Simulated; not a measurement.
# What PBE and r²SCAN cost for Cs2LiPdF6

The system is a crystal of composition Cs2LiPdF6. A run at the r²SCAN level (10 atoms, 6×6×6 k mesh) needed 1.8 min, on 2 threads of an Arm Neoverse N1. Every run below took under five minutes.

Cell: 10 atoms, space group Fm-3m, edges of 6.181 Å, angles of 60°, 16.70 Å³ per atom. Single points with forces, stress, Bader charges, populations and fields on a grid, computed with an electronic-structure code. Settings: plane waves to 500 eV with PAW; a 6×6×6 k mesh; spin-polarised. Hardware for each run: 2 threads of an Arm Neoverse N1.
- PBE: 76 s; no gap, pressure −0.2 GPa, largest force 0.106 eV/Å, net moment 1.00 μB
- r²SCAN: 1.8 min; no gap, pressure −3.0 GPa, largest force 0.336 eV/Å, net moment 1.00 μB

No cost ratio is given, since the runs differ in settings.

The r²SCAN run was launched with `dft run input.yaml --threads 2 --pin off --max-ram 4096MiB --backend cpu --events-out ev --progress --plain --runs-dir out`.

Each time is the wall time of a single run on a host shared with other jobs, which makes it rough. The times of the program are those of a development build of December 2026. With spin, its times can include a search for a lower state. The results hold for the settings shown, and need not be converged.
